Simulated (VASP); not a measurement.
FrF: results and run times by method

The system is a crystal of composition FrF. A run at the HSE06 level (2 atoms, 4×4×4 k mesh) needed 3.5 min in VASP, with 1 MPI rank on an Intel Xeon 6975P-C (Granite Rapids). Every run below took under five minutes.

Cell: 2 atoms, space group Pm-3m, edges of 3.815 Å, angles of 90°, 27.77 Å³ per atom. Single points, computed with VASP 6.6.1. Settings: no spin polarisation.

Method  Basis                   k mesh    Gap (eV)  Pressure (GPa)  Wall time  Hardware                                         Notes
PBE     PAW (F, Fr_sv), 600 eV  10×10×10  4.88      −0.2            33 s       1 MPI rank, AMD EPYC (Zen 5)                     also fields on a grid
r²SCAN  PAW (F, Fr_sv), 660 eV  10×10×10  5.73      −1.4            69 s       1 MPI rank, Intel Xeon 6975P-C (Granite Rapids)
HSE06   PAW (F, Fr_sv), 520 eV  4×4×4     6.71      −0.7            3.5 min    1 MPI rank, Intel Xeon 6975P-C (Granite Rapids)

No ratio to PBE is drawn for r²SCAN or HSE06, since the runs differ in hardware and settings. The times of r²SCAN and HSE06 include a first step with PBE, which took 19 s and 5.4 s.

Each step of the HSE06 run was launched with:
    mpirun -np 1 vasp_std > vasp.out

Times are wall-clock times, each measured once on a shared host, where other jobs can slow it. Gaps are read on the k mesh, which can miss the band edges. The results hold for the settings shown, and need not be converged.
